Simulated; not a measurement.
# Timings for C2H2BCl: PBE, CCSD(T) and more

C2H2BCl has 6 atoms, and is taken here as neutral and with spin multiplicity 1. A run at the CCSD(T)/def2-TZVPP level (163 basis functions) needed 27 s, on 2 threads of an Arm Neoverse V2. Every run below took under a minute.

Neighbour distances: C–Cl 1.73 Å, C–C 1.33 Å, B–C 1.55 Å, C–H 1.08 to 1.09 Å. Single points, computed with an electronic-structure code. Settings: def2-TZVPP (163 functions). Each run used 2 threads of an Arm Neoverse V2.
- PBE-D4: 1.7 s; energy −562.03181 hartree
- r²SCAN-D4: 3.5 s; energy −562.26105 hartree
- B3LYP-D4: 2.2 s; energy −562.39126 hartree
- PBE0-D4: 2.2 s; energy −562.07825 hartree, HOMO–LUMO gap 3.84 eV
- ωB97M-V: 7.0 s; energy −562.29903 hartree
- CCSD(T) (8 frozen orbitals): 27 s; energy −561.63632 hartree, correlation energy −0.64208 hartree

With matching settings and hardware, r²SCAN-D4 took about 2.0 times as long as PBE-D4, ωB97M-V about 4.1 times and CCSD(T) about 16 times.

The CCSD(T) run was launched with `dft run in.yaml --threads 2 --pin off --events-out ev --progress --plain --max-ram 4352MiB`.

Each time is the wall time of a single run on a host shared with other jobs, which makes it rough. The times of the program are those of a development build of December 2026. Unless noted, its times include a search for a lower state from other starts. Results belong to these settings; their convergence is not shown here.
